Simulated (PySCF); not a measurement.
# What BLYP and B3LYP cost for HgNH5S2

HgNH5S2 has 9 atoms, and is taken here as neutral and with spin multiplicity 1. A run at the B3LYP level (107 basis functions) needed 5.5 s in PySCF, on 2 threads of an Arm Neoverse V1, building on an earlier run. Every run below took under ten seconds.

Neighbour distances: Hg–S 2.37 Å, S–H 1.35 Å, N–H 1.02 Å. No bond of normal length joins HgH2S2 and NH3, which come within 2.66 Å. Single points with forces, computed with PySCF 2.14.0. Settings: Hg def2-SVP with ECP60, S def2-SVP, H def2-SVP, N def2-SVP (107 functions); density fitting; started from an earlier run. Hardware for each run: 2 threads of an Arm Neoverse V1.

| Method | Energy (hartree) | HOMO–LUMO gap (eV) | Dipole (D) | Wall time |
| --- | --- | --- | --- | --- |
| BLYP | −1007.31725 | 3.52 | 2.50 | 5.6 s |
| revPBE | −1007.29719 | 3.64 | 2.35 | 5.7 s |
| B3LYP | −1007.47097 | 5.16 | 2.40 | 5.5 s |
| ωB97X | −1007.39363 | 9.96 | 2.28 | 7.1 s |

No ratio to BLYP is drawn for B3LYP or ωB97X, because of a start from an earlier run.

The B3LYP run was launched with `OMP_NUM_THREADS=2 python run.py`.

Times are wall-clock times, each measured once on a shared host, where other jobs can slow it. The results hold for the settings shown, and need not be converged.
